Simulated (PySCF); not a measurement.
# The cost of calculations on C2H3OS

C2H3OS (SMILES CC(=O)[S]) has 7 atoms, and is taken here as neutral and with spin multiplicity 2. A run at the PBE0-D3(BJ)/def2-TZVP level (148 basis functions) needed 10 s in PySCF, on 1 thread of an Arm Neoverse V1.

Neighbour distances: C–S 1.77 Å, C–O 1.21 Å, C–C 1.50 Å, C–H 1.10 Å. Single points, run with PySCF 2.14.0 (with in-house routines). Settings: def2-TZVP (148 functions); unrestricted; density fitting. Each one ran with 1 thread of an Arm Neoverse V1.

| Method | Energy (hartree) | Dipole (D) | Wall time |
| --- | --- | --- | --- |
| M06-L | −551.44251 | 2.64 | 28 s |
| HF | −549.92610 | 3.12 | 3.6 s |
| BHandHLYP | −551.37897 | 2.94 | 8.7 s |
| CAM-B3LYP-D3(BJ) | −551.41450 | 2.84 | 12 s |
| PBE0-D3(BJ) | −551.15976 | 2.77 | 10 s |

With matching settings and hardware, PBE0-D3(BJ) took about 2.9 times as long as HF.

Each time is the wall time of a single run on a host shared with other jobs, which makes it rough. Results belong to these settings; their convergence is not shown here.
